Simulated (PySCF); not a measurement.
# C7H5ClO: results and run times by method

C7H5ClO (SMILES O=c1cccc(Cl)cc1) has 14 atoms, and is taken here as neutral and with spin multiplicity 1. An NMR calculation at the PBE0/pcSseg-1 level (185 basis functions) needed 29 s in PySCF, on 1 thread of an Arm Neoverse V1.

Neighbour distances: C–Cl 1.74 Å, C–O 1.22 Å, C–C 1.35 to 1.46 Å, C–H 1.08 Å. NMR calculations with field gradients and a triplet excitation, computed with PySCF 2.14.0 (with in-house routines). Settings: density fitting. Each one ran with 1 thread of an Arm Neoverse V1.
- OLYP (pcSseg-0, 95 functions): 18 s; mean C shielding 39.0 ppm, mean H shielding 26.30 ppm, HOMO–LUMO gap 2.14 eV
- PBE0 (pcSseg-1, 185 functions): 29 s; mean C shielding 34.4 ppm, mean H shielding 24.56 ppm, HOMO–LUMO gap 4.39 eV

No cost ratio is given, since the runs differ in settings.

Each time is the wall time of a single run on a shared host, where other jobs can slow it. The results hold for the settings shown, and need not be converged.
